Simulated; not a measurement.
# What RPBE and revPBE0 cost for CH3Cl3Ge

CH3Cl3Ge (SMILES Cl[CH2][GeH]([Cl])[Cl]) has 8 atoms, and is taken here as neutral and with spin multiplicity 3, which need not be its ground state. A run at the revPBE0/6-31G* level (106 basis functions) took 7.0 s, on 4 threads of an Arm Neoverse V2. Every run below took under a minute.

Neighbour distances include: Ge–Cl 2.14 Å, Ge–C 1.96 Å, C–Cl 1.77 Å, Ge–H 1.53 Å. Single point, run with an electronic-structure code. Settings: ANO-RCC-VTZP (217 functions); unrestricted. RPBE took 35 s on 4 threads of an Arm Neoverse V2. Result: energy −3523.39707 hartree.

Another geometry was used too. Neighbour distances include: Ge–Cl 2.12 to 2.19 Å, Ge–C 1.99 Å, C–Cl 1.72 Å, Ge–H 1.41 Å. The geometry need not be a minimum. Single point with forces, computed with an electronic-structure code. Settings: 6-31G* (106 functions); unrestricted. revPBE0 took 7.0 s on 4 threads of an Arm Neoverse V2. Result: energy −3496.64783 hartree, dipole 3.21 D.

The revPBE0/6-31G* run was launched with `dft run in.yaml --threads 4 --pin off --events-out ev --progress --plain --max-ram 10444MiB`.

Times are wall-clock times, each measured once on a host shared with other jobs, which makes it rough. The program was a development build of December 2026, and later builds may differ in speed. Unless noted, its times include a search for a lower state from other starts. Results belong to these settings; their convergence is not shown here.
